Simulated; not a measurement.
# How long does r²SCAN take for H3S3O?

H3S3O (SMILES S.[O-]SS) has 7 atoms, and is taken here with a charge of −1 and with spin multiplicity 1. A run at the r²SCAN-D4/def2-SVPD level (128 basis functions) finished in 2.7 s, on 2 threads of an Arm Neoverse V1.

Neighbour distances: S–S 2.15 Å, S–O 1.51 Å, S–H 1.32 to 1.43 Å. No bond of normal length joins HS2O and H2S, which come within 1.96 Å. Single points, run with an electronic-structure code. Hardware for each run: 2 threads of an Arm Neoverse V1.

| Method | Basis | Energy (hartree) | Wall time | Notes |
| --- | --- | --- | --- | --- |
| r²SCAN-D4 | def2-SVPD (128 functions) | −1271.10904 | 2.7 s | no search from other starts |
| HF | STO-3G (35 functions) | −1254.81184 | 0.12 s |  |

No cost ratio is given, since the runs differ in settings.

The r²SCAN-D4/def2-SVPD run was launched with `dft run input.yaml --threads 2 --pin off --max-ram 4350MiB --events-out events.jsonl --progress --plain --runs-dir runs`.

Each time is the wall time of a single run on a host shared with other jobs, which makes it rough. The times of the program are those of a development build of December 2026. Unless noted, its times include a search for a lower state from other starts. The results hold for the settings shown, and need not be converged.
